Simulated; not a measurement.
# Timings for La2Ti3O9: PBE and r²SCAN

The system is a periodic cell of composition La2Ti3O9. A run at the r²SCAN level (28 atoms, 4×4×4 k mesh) needed 93 s, on 1 thread of an Intel Xeon Platinum 8488C (Sapphire Rapids).

Cell: 28 atoms, space group I23, edges of 7.938 Å, angles of 109.5°, 13.75 Å³ per atom. Single points with forces, stress, populations and field gradients, run with an electronic-structure code. Settings: a 4×4×4 k mesh; no spin polarisation. Each one ran with 1 thread of an Intel Xeon Platinum 8488C (Sapphire Rapids).
- PBE (plane waves to 420 eV with PAW; also fields on a grid): 57 s; gap 2.11 eV, pressure −1.2 GPa, largest force 0.251 eV/Å
- r²SCAN (plane waves to 500 eV with PAW): 93 s; gap 2.48 eV, pressure −4.2 GPa, largest force 0.542 eV/Å

No ratio is drawn from the two times, since the runs differ in settings.

The r²SCAN run was launched with `dft run input.yaml --threads 1 --pin off --max-ram 2560MiB --backend cpu --events-out ev --progress --plain --runs-dir out`.

Each time is the wall time of a single run on a host shared with other jobs, which makes it rough. The program was a development build of December 2026, and later builds may differ in speed. Gaps are read on the k mesh, which can miss the band edges. The results hold for the settings shown, and need not be converged.
